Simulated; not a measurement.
# SiPNH3 at 2 levels of theory: results, times and hardware

SiPNH3 (SMILES [Si]NP) has 6 atoms, and is taken here as neutral and with spin multiplicity 2. A run at the r²SCAN-D4/def2-SVP level (65 basis functions) needed 13 s, on 1 thread of an Intel Xeon at 2.5 GHz (Skylake/Cascade Lake). Every run below took under a minute.

Neighbour distances: P–N 1.70 Å, Si–N 1.75 Å, P–H 1.40 to 1.41 Å, N–H 1.01 Å. Single points, run with an electronic-structure code. Settings: unrestricted. Hardware for each run: 1 thread of an Intel Xeon at 2.5 GHz (Skylake/Cascade Lake).

| Method | Basis | Energy (hartree) | Wall time | Notes |
| --- | --- | --- | --- | --- |
| r²SCAN-D4 | def2-SVP (65 functions) | −687.01719 | 13 s | no search from other starts |
| HF | STO-3G (26 functions) | −677.93624 | 2.5 s |  |

No cost ratio is given, since the runs differ in settings. A busy host probably lengthened the runs of r²SCAN-D4/def2-SVP and HF/STO-3G.

The r²SCAN-D4/def2-SVP run was launched with `dft run input.yaml --threads 1 --pin off --max-ram 2610MiB --events-out events.jsonl --progress --plain --runs-dir runs`.

Each time is the wall time of a single run on a shared host, where other jobs can slow it. The times of the program are those of a development build of December 2026. Unless noted, its times include a search for a lower state from other starts. The results hold for the settings shown, and need not be converged.
